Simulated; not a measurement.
# How long does CCSD(T) take for SnGe3?

SnGe3 has 4 atoms, and is taken here with a charge of +1 and with spin multiplicity 2. A run at the CCSD(T)/def2-SVP level (122 basis functions) took 56 s, on 4 threads of an Arm Neoverse V2, building on an earlier run. Every run below took under a minute.

Neighbour distances: Sn–Ge 2.73 to 3.10 Å, Ge–Ge 2.41 Å. Single points, computed with an electronic-structure code. Settings: unrestricted; no search from other starts; core potential; started from an earlier run. Each one ran with 4 threads of an Arm Neoverse V2.
- PBE-D4 (def2-TZVP, 194 functions; also forces): 3.9 s; energy −6444.18656 hartree
- r²SCAN-D4 (def2-TZVP, 194 functions): 14 s; energy −6445.15043 hartree
- HSE06-D4 (def2-TZVP, 194 functions): 7.5 s; energy −6444.32913 hartree
- PBE0-D4 (def2-TZVP, 194 functions): 9.0 s; energy −6444.32634 hartree
- ωB97X-V (def2-TZVP, 194 functions): 26 s; energy −6444.45815 hartree
- CCSD(T) (def2-SVP, 122 functions; 31 frozen orbitals): 56 s; energy −6439.18226 hartree, correlation energy −0.75306 hartree

No ratio to PBE-D4/def2-TZVP is drawn for the higher levels, since the runs differ in settings. ⟨S²⟩ of the unrestricted determinant reaches 1.55, against 0.75 for a pure spin state. The T1 diagnostic reaches 0.047, so coupled cluster is less dependable here than usual.

The CCSD(T)/def2-SVP run was launched with `dft run in.yaml --threads 4 --pin off --events-out ev --progress --plain --max-ram 4787MiB`.

Times are wall-clock times, each measured once on a host shared with other jobs, which makes it rough. The times of the program are those of a development build of December 2026. The results hold for the settings shown, and need not be converged.
